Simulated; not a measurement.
# What LDA and CCSD(T) cost for C3H7NSi

C3H7NSi (SMILES C=C=C(N)[SiH3]) has 12 atoms, and is taken here as neutral and with spin multiplicity 1. A run at the CCSD(T)/def2-TZVPP level (264 basis functions) finished in 39 s, on 4 threads of an AMD EPYC 9R45 (Zen 5). Every run below took under a minute.

Neighbour distances include: Si–C 1.87 Å, C–N 1.40 Å, C–C 1.30 to 1.31 Å, Si–H 1.48 to 1.49 Å. Single points, run with an electronic-structure code. Hardware for each run: 4 threads of an AMD EPYC 9R45 (Zen 5).

| Method | Basis | Energy (hartree) | Correlation energy (hartree) | HOMO–LUMO gap (eV) | Dipole (D) | Wall time | Notes |
| --- | --- | --- | --- | --- | --- | --- | --- |
| LDA | def2-TZVPP (264 functions) | −460.06139 | – | 3.89 | – | 0.50 s |  |
| BLYP-D4 | def2-TZVPP (264 functions) | −462.72907 | – | 3.98 | – | 0.80 s |  |
| B97M-V | def2-TZVPP (264 functions) | −462.70221 | – | 4.50 | – | 2.5 s |  |
| r²SCAN-D4 | def2-TZVPP (264 functions) | −462.65300 | – | 4.45 | 1.32 | 1.5 s | also forces |
| HSE06-D4 | def2-TZVPP (264 functions) | −462.43839 | – | 5.31 | – | 1.1 s |  |
| PBE0-D4 | def2-TZVPP (264 functions) | −462.45533 | – | 6.08 | – | 1.1 s |  |
| r²SCAN0-D4 | def2-TZVPP (264 functions) | −462.62697 | – | 6.39 | – | 1.4 s |  |
| B2PLYP | def2-TZVPP (264 functions) | −462.50787 | – | – | – | 1.9 s | 9 frozen orbitals |
| MP2 | def2-QZVPP (508 functions) | −461.95028 | −0.86462 | – | – | 8.0 s | 9 frozen orbitals |
| RPA@PBE | def2-TZVPP (264 functions) | −462.37247 | −1.36139 | – | – | 1.8 s | 9 frozen orbitals |
| CCSD(T) | def2-TZVPP (264 functions) | −461.96332 | −0.89447 | – | – | 39 s | 9 frozen orbitals |

On like hardware and at like settings, B2PLYP/def2-TZVPP took about 0.78 times as long as B97M-V/def2-TZVPP, RPA@PBE/def2-TZVPP about 0.73 times and CCSD(T)/def2-TZVPP about 16 times. A ratio under one can come from fewer iterations or a quieter host. No ratio to B97M-V/def2-TZVPP is drawn for MP2/def2-QZVPP, since the runs differ in settings.

The CCSD(T)/def2-TZVPP run was launched with `dft run in.yaml --threads 4 --pin off --events-out ev --progress --plain --max-ram 10444MiB`.

Times are wall-clock times, each measured once on a host shared with other jobs, which makes it rough. The program was a development build of December 2026, and later builds may differ in speed. Unless noted, its times include a search for a lower state from other starts. The results hold for the settings shown, and need not be converged.
